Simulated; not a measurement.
# Ru3O5 at 6 levels of theory: results, times and hardware

Ru3O5 has 8 atoms, and is taken here as neutral and with spin multiplicity 1. A run at the CCSD(T)/def2-SVP level (163 basis functions) needed 5.6 min, on 4 threads of an Arm Neoverse V2, building on an earlier run.

Neighbour distances: Ru–Ru 2.23 to 2.60 Å, Ru–O 1.64 to 1.94 Å, O–O 1.38 Å. Single points, computed with an electronic-structure code. Settings: no search from other starts; core potential; started from an earlier run. Hardware for each run: 4 threads of an Arm Neoverse V2.

| Method | Basis | Energy (hartree) | Correlation energy (hartree) | HOMO–LUMO gap (eV) | Dipole (D) | Wall time | Notes |
| --- | --- | --- | --- | --- | --- | --- | --- |
| PBE-D4 | def2-TZVP (275 functions) | −660.71725 | – | 0.42 | 2.28 | 5.5 s | also forces |
| r²SCAN-D4 | def2-TZVP (275 functions) | −660.88860 | – | 0.62 | – | 9.0 s |  |
| HSE06-D4 | def2-TZVP (275 functions) | −660.40778 | – | 1.76 | – | 7.5 s |  |
| PBE0-D4 | def2-TZVP (275 functions) | −660.42220 | – | 2.53 | – | 7.5 s |  |
| ωB97X-V | def2-TZVP (275 functions) | −660.53355 | – | 6.94 | – | 29 s |  |
| CCSD(T) | def2-SVP (163 functions) | −658.20143 | −2.45842 | – | – | 5.6 min | 5 frozen orbitals |

No ratio to PBE-D4/def2-TZVP is drawn for the higher levels, since the runs differ in settings. The T1 diagnostic reaches 0.062, so coupled cluster is less dependable here than usual.

The CCSD(T)/def2-SVP run was launched with `dft run in.yaml --threads 4 --pin off --events-out ev --progress --plain --max-ram 4787MiB`.

Times are wall-clock times, each measured once on a shared host, where other jobs can slow it. The program was a development build of December 2026, and later builds may differ in speed. Results belong to these settings; their convergence is not shown here.
